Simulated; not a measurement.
# The cost of calculations on CH7InOSSi

CH7InOSSi (SMILES [CH3][In]([SH])[SiH2]O) has 12 atoms, and is taken here as neutral and with spin multiplicity 1. A run at the CCSD(T)/def2-TZVPP level (294 basis functions) finished in 7.0 s, on one NVIDIA H100 GPU and 2 threads of an AMD EPYC 7R13 (Zen 3). Every run below took under ten seconds.

Neighbour distances include: In–S 2.42 Å, In–Si 2.58 Å, In–C 2.15 Å, Si–O 1.65 Å. Single points, computed with an electronic-structure code. Settings: core potential. Hardware for each run: one NVIDIA H100 GPU and 2 threads of an AMD EPYC 7R13 (Zen 3).

| Method | Basis | Energy (hartree) | Correlation energy (hartree) | HOMO–LUMO gap (eV) | Dipole (D) | Wall time | Notes |
| --- | --- | --- | --- | --- | --- | --- | --- |
| PBE-D4 | def2-TZVPP (294 functions) | −995.06141 | – | 3.75 | 2.16 | 3.5 s | also forces |
| r²SCAN-D4 | def2-TZVPP (294 functions) | −995.47291 | – | 4.16 | 2.27 | 2.8 s | also forces |
| PBE0-D4 | def2-TZVPP (294 functions) | −995.13020 | – | 5.51 | – | 3.3 s |  |
| ωB97M-V | def2-TZVPP (294 functions) | −995.36349 | – | 9.05 | 2.35 | 6.5 s | also forces |
| ωB97X-V | def2-TZVPP (294 functions) | −995.34995 | – | 9.46 | – | 3.2 s |  |
| B2PLYP | def2-TZVPP (294 functions) | −994.96313 | – | – | – | 5.5 s | 16 frozen orbitals |
| MP2 | def2-QZVPP (546 functions) | −993.92030 | −1.25758 | – | – | 6.0 s | 16 frozen orbitals |
| CCSD(T) | def2-TZVPP (294 functions) | −993.73095 | −1.09551 | – | – | 7.0 s | 16 frozen orbitals |

No ratio to PBE-D4/def2-TZVPP is drawn for the higher levels, because of different settings or a GPU on a shared host.

The CCSD(T)/def2-TZVPP run was launched with `dft run in.yaml --threads 2 --pin off --events-out ev --progress --plain --max-ram 32768MiB --backend cuda --devices 0, --max-vram 18GiB`.

Each time is the wall time of a single run on a shared host, where other jobs can slow it. Other jobs may have used the GPU too. The times of the program are those of a development build of December 2026. Unless noted, its times include a search for a lower state from other starts. Results belong to these settings; their convergence is not shown here.
